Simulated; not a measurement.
# How long does CCSD(T) take for CH7F3OSi3?

CH7F3OSi3 (SMILES O[SiH]([SiH2][SiH3])C(F)(F)F) has 15 atoms, and is taken here as neutral and with spin multiplicity 1. A run at the CCSD(T)/def2-SVP level (159 basis functions) took 2.2 min, on 2 threads of an Arm Neoverse V1. Every run below took under five minutes.

Neighbour distances include: Si–Si 2.34 to 2.35 Å, Si–O 1.68 Å, Si–C 1.95 Å, C–F 1.36 Å. Single points, computed with an electronic-structure code. Each run used 2 threads of an Arm Neoverse V1.
- PBE0 (def2-SVPD, 240 functions; also forces): 22 s; energy −1284.25831 hartree, HOMO–LUMO gap 7.42 eV, dipole 1.85 D
- MP2 (def2-TZVPP, 379 functions; 20 frozen orbitals): 31 s; energy −1283.69277 hartree, correlation energy −1.51357 hartree
- CCSD(T) (def2-SVP, 159 functions; 20 frozen orbitals): 2.2 min; energy −1282.61159 hartree, correlation energy −1.26262 hartree

No ratio to PBE0/def2-SVPD is drawn for MP2/def2-TZVPP or CCSD(T)/def2-SVP, since the runs differ in settings.

Another geometry was used too. Neighbour distances include: Si–Si 2.31 to 2.33 Å, Si–O 1.62 Å, Si–C 1.96 Å, C–F 1.35 to 1.36 Å. Single point, run with an electronic-structure code. Settings: def2-SVP (159 functions); no search from other starts. r²SCAN-D4 took 5.7 s on 2 threads of an Arm Neoverse V1. Result: energy −1284.72362 hartree, HOMO–LUMO gap 5.88 eV.

The CCSD(T)/def2-SVP run was launched with `dft run input.yaml --threads 2 --pin off --max-ram 5220MiB --events-out events.jsonl --progress --plain --runs-dir runs`.

Times are wall-clock times, each measured once on a shared host, where other jobs can slow it. The times of the program are those of a development build of December 2026. Unless noted, its times include a search for a lower state from other starts. The results hold for the settings shown, and need not be converged.
